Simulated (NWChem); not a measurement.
# Si2H4OBrCl at 2 levels of theory: results, times and hardware

Si2H4OBrCl (SMILES O[Si]([SiH3])(Cl)Br) has 9 atoms, and is taken here as neutral and with spin multiplicity 1. A run at the PBE0/def2-SVP level (120 basis functions) needed 28 s in NWChem, on 1 thread of an Intel Xeon 6975P-C (Granite Rapids).

Neighbour distances include: Si–Br 2.23 Å, Si–Cl 2.06 Å, Si–Si 2.33 Å, Si–O 1.63 Å. Single points with forces, computed with NWChem 7.3.0. Settings: def2-SVP (120 functions). Each one ran with 1 thread of an Intel Xeon 6975P-C (Granite Rapids).

| Method | Energy (hartree) | HOMO–LUMO gap (eV) | Dipole (D) | Wall time |
| --- | --- | --- | --- | --- |
| HF | −3686.41688 | 14.39 | 1.04 | 29 s |
| PBE0 | −3689.64126 | 8.11 | 1.05 | 28 s |

No ratio is drawn from the two times, since the runs differ in settings.

The PBE0 run was launched with `python run.py`.

Times are wall-clock times, each measured once on a shared host, where other jobs can slow it. The results hold for the settings shown, and need not be converged.
